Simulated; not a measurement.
# What r²SCAN and CCSD(T) cost for SiN3H3F

SiN3H3F (SMILES N[Si]1(F)[N]N1) has 8 atoms, and is taken here as neutral and with spin multiplicity 2. A run at the CCSD(T)/def2-SVP level (89 basis functions) took 9.3 s, on 2 threads of an Intel Xeon 6975P-C (Granite Rapids). Every run below took under ten seconds.

Neighbour distances: Si–F 1.61 Å, Si–N 1.68 to 1.73 Å, N–N 1.43 Å, N–H 1.01 Å. Single points, computed with an electronic-structure code. Settings: unrestricted. Each run used 2 threads of an Intel Xeon 6975P-C (Granite Rapids).
- PBE0 (def2-TZVPD, 221 functions; also forces): 4.8 s; energy −555.14654 hartree, dipole 3.24 D
- MP2 (def2-TZVPP, 208 functions; 9 frozen orbitals): 3.3 s; energy −554.58071 hartree, correlation energy −0.94969 hartree
- CCSD(T) (def2-SVP, 89 functions; 9 frozen orbitals): 9.3 s; energy −553.97462 hartree, correlation energy −0.79546 hartree

No ratio to PBE0/def2-TZVPD is drawn for MP2/def2-TZVPP or CCSD(T)/def2-SVP, since the runs differ in settings.

Another geometry was used too. Neighbour distances: Si–F 1.60 Å, Si–N 1.69 to 1.75 Å, N–N 1.40 Å, N–H 1.00 to 1.01 Å. Single point, computed with an electronic-structure code. Settings: def2-SVP (89 functions); unrestricted; no search from other starts. r²SCAN-D4 took 1.3 s on 2 threads of an Intel Xeon 6975P-C (Granite Rapids). Result: energy −554.94664 hartree.

The CCSD(T)/def2-SVP run was launched with `dft run input.yaml --threads 2 --pin off --max-ram 4350MiB --events-out events.jsonl --progress --plain --runs-dir runs`.

Each time is the wall time of a single run on a host shared with other jobs, which makes it rough. The program was a development build of December 2026, and later builds may differ in speed. Unless noted, its times include a search for a lower state from other starts. Results belong to these settings; their convergence is not shown here.
